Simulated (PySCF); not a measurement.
# Timings for C2H9O3Si: BP86 and ωB97X

C2H9O3Si (SMILES CO[SiH2-](O)OC) has 15 atoms, and is taken here with a charge of −1 and with spin multiplicity 1. A run at the ωB97X-D3(BJ)/ma-def2-SVP level (157 basis functions) finished in 6.9 s in PySCF, on 1 thread of an Arm Neoverse V1. Every run below took under ten seconds.

Neighbour distances include: Si–O 1.75 to 1.76 Å, C–O 1.38 Å, Si–H 1.53 to 1.55 Å, O–H 0.96 Å. Single points, run with PySCF 2.14.0 (with in-house routines). Settings: density fitting. Hardware for each run: 1 thread of an Arm Neoverse V1.
- BP86-D3(BJ) (6-31G, 76 functions): 7.7 s; energy −596.76148 hartree, HOMO–LUMO gap 6.78 eV
- ωB97X-D3(BJ) (ma-def2-SVP, 157 functions): 6.9 s; energy −596.70705 hartree, HOMO–LUMO gap 9.90 eV

No cost ratio is given, since the runs differ in settings.

Each time is the wall time of a single run on a host shared with other jobs, which makes it rough. The results hold for the settings shown, and need not be converged.
